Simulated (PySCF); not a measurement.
# C8H9F at 3 levels of theory: results, times and hardware

C8H9F (SMILES Cc1cc(C)cc(F)c1) has 18 atoms, and is taken here as neutral and with spin multiplicity 1. An NMR calculation at the B3LYP/pcSseg-1 level (198 basis functions) finished in 48 s in PySCF, on 1 thread of an Arm Neoverse N1.

Neighbour distances: C–F 1.35 Å, C–C 1.38 to 1.50 Å, C–H 1.08 to 1.09 Å. NMR calculations, run with PySCF 2.14.0 (with in-house routines). Settings: density fitting. Each run used 1 thread of an Arm Neoverse N1.
- B3LYP (pcSseg-1, 198 functions; also field gradients): 48 s; mean C shielding 71.1 ppm, mean H shielding 27.91 ppm, HOMO–LUMO gap 6.30 eV
- BHandHLYP (cc-pVDZ, 171 functions): 37 s; mean C shielding 92.8 ppm, mean H shielding 28.12 ppm, HOMO–LUMO gap 8.66 eV
- PBE0 (pcSseg-1, 198 functions): 45 s; mean C shielding 76.9 ppm, mean H shielding 27.75 ppm, HOMO–LUMO gap 6.71 eV

No ratio to B3LYP/pcSseg-1 is drawn for BHandHLYP/cc-pVDZ or PBE0/pcSseg-1, since the runs differ in settings.

Each time is the wall time of a single run on a host shared with other jobs, which makes it rough. Results belong to these settings; their convergence is not shown here.
